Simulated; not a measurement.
# CH4AlGaSn: results and run times by method

CH4AlGaSn has 8 atoms, and is taken here as neutral and with spin multiplicity 1. A run at the r²SCAN-D4/def2-SVP level (110 basis functions) took 2.2 s, on 2 threads of an Arm Neoverse V1. Every run below took under ten seconds.

Neighbour distances include: Sn–C 2.02 Å, Ga–Al 2.69 Å, Ga–C 2.47 Å, Al–C 2.09 Å. Single points, run with an electronic-structure code. Hardware for each run: 2 threads of an Arm Neoverse V1.

| Method | Basis | Energy (hartree) | Wall time | Notes |
| --- | --- | --- | --- | --- |
| r²SCAN-D4 | def2-SVP (110 functions) | −2421.69885 | 2.2 s | no search from other starts; core potential |
| HF | STO-3G (63 functions) | −8142.70220 | 5.7 s |  |

No ratio is drawn from the two times, since the runs differ in settings.

The r²SCAN-D4/def2-SVP run was launched with `dft run input.yaml --threads 2 --pin off --max-ram 4350MiB --events-out events.jsonl --progress --plain --runs-dir runs`.

Times are wall-clock times, each measured once on a host shared with other jobs, which makes it rough. The times of the program are those of a development build of December 2026. Unless noted, its times include a search for a lower state from other starts. The results hold for the settings shown, and need not be converged.
